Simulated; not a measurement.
# How long does CCSD(T) take for SnTe2?

SnTe2 has 3 atoms, and is taken here as neutral and with spin multiplicity 1. A run at the CCSD(T)/def2-TZVPP level (150 basis functions) finished in 17 s, on 4 threads of an Arm Neoverse V2, building on an earlier run. Every run below took under a minute.

Neighbour distances: Sn–Te 2.55 Å. Single points, run with an electronic-structure code. Settings: no search from other starts; core potential; started from an earlier run. Each run used 4 threads of an Arm Neoverse V2.
- BLYP-D4 (def2-TZVP, 150 functions): 1.2 s; energy −750.30054 hartree, HOMO–LUMO gap 1.87 eV
- PBE-D4 (def2-TZVP, 150 functions; also forces): 1.3 s; energy −750.43197 hartree, HOMO–LUMO gap 1.95 eV
- r²SCAN-D4 (def2-TZVP, 150 functions): 2.4 s; energy −750.72697 hartree, HOMO–LUMO gap 2.27 eV
- PBE0-D4 (def2-TZVP, 150 functions): 1.9 s; energy −750.46634 hartree, HOMO–LUMO gap 3.52 eV
- r²SCAN0-D4 (def2-TZVP, 150 functions): 3.1 s; energy −750.63879 hartree, HOMO–LUMO gap 3.71 eV
- CCSD(T) (def2-TZVPP, 150 functions; 12 frozen orbitals): 17 s; energy −748.62447 hartree, correlation energy −1.18819 hartree

No ratio to PBE-D4/def2-TZVP is drawn for the higher levels, since the runs differ in settings.

The CCSD(T)/def2-TZVPP run was launched with `dft run in.yaml --threads 4 --pin off --events-out ev --progress --plain --max-ram 3916MiB`.

Times are wall-clock times, each measured once on a shared host, where other jobs can slow it. The times of the program are those of a development build of December 2026. The results hold for the settings shown, and need not be converged.
